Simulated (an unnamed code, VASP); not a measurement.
# The cost of calculations on NdAs

The system is a crystal of composition NdAs. A run at the r²SCAN level (2 atoms, 7×7×8 k mesh) finished in 9.1 min in VASP, with 1 MPI rank on an Intel Xeon Platinum 8559C (Emerald Rapids).

Starting cell: 2 atoms, space group P4/mmm, edges of 3.516, 3.516 and 4.253 Å, angles of 90°, 26.29 Å³ per atom. Relaxation of cell and atoms, run with the unnamed code. Settings: plane waves to 660 eV with PAW (another set); a 6×6×5 k mesh; no spin polarisation; PBE. Result: relaxed volume 24.85 Å³/atom, no gap.

Another cell: 2 atoms, space group P4/mmm, edges of 3.968, 3.968 and 3.130 Å, angles of 90°, 24.64 Å³ per atom. Single point with forces, stress and populations, computed with VASP 6.6.1. Settings: plane waves to 800 eV with PAW (As, Nd); a 7×7×8 k mesh; spin-polarised. r²SCAN took 9.1 min with 1 MPI rank on an Intel Xeon Platinum 8559C (Emerald Rapids). Result: no gap, pressure 0.3 GPa, net moment 3.74 μB.

The time of r²SCAN includes a first step with PBE, which took 2.6 min.

Each step of the r²SCAN run was launched with `mpirun -np 1 vasp_std > vasp.out`.

Times are wall-clock times, each measured once on a host shared with other jobs, which makes it rough. Some runs may not have reached the lowest state. Results belong to these settings; their convergence is not shown here.
